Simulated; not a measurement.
# C3H8BrNSi2 at 3 levels of theory: results, times and hardware

C3H8BrNSi2 (SMILES N#CC(C[SiH3])[SiH2]Br) has 15 atoms, and is taken here as neutral and with spin multiplicity 1. A run at the CCSD(T)/def2-SVP level (164 basis functions) took 65 s, on 4 threads of an Arm Neoverse V1.

Neighbour distances include: Si–Br 2.24 Å, Si–C 1.91 to 1.93 Å, C–N 1.17 Å, C–C 1.46 to 1.55 Å. Single points, run with an electronic-structure code. Hardware for each run: 4 threads of an Arm Neoverse V1.

| Method | Basis | Energy (hartree) | Correlation energy (hartree) | Wall time | Notes |
| --- | --- | --- | --- | --- | --- |
| MP2 | def2-TZVPP (368 functions) | −3324.32379 | −1.20725 | 23 s | 23 frozen orbitals |
| CCSD(T) | def2-SVP (164 functions) | −3323.49239 | −1.09052 | 65 s | 23 frozen orbitals |

No cost ratio is given, since the runs differ in settings.

Another geometry was used too. Neighbour distances include: Si–Br 2.22 Å, Si–C 1.91 to 1.92 Å, C–N 1.14 Å, C–C 1.43 to 1.54 Å. Single point, run with an electronic-structure code. Settings: def2-SVP (164 functions); no search from other starts. r²SCAN-D4 took 3.6 s on 4 threads of an Arm Neoverse V1. Result: energy −3326.26208 hartree.

The CCSD(T)/def2-SVP run was launched with `dft run input.yaml --threads 4 --pin off --max-ram 7830MiB --events-out events.jsonl --progress --plain --runs-dir runs`.

Times are wall-clock times, each measured once on a shared host, where other jobs can slow it. The times of the program are those of a development build of December 2026. Unless noted, its times include a search for a lower state from other starts. The results hold for the settings shown, and need not be converged.
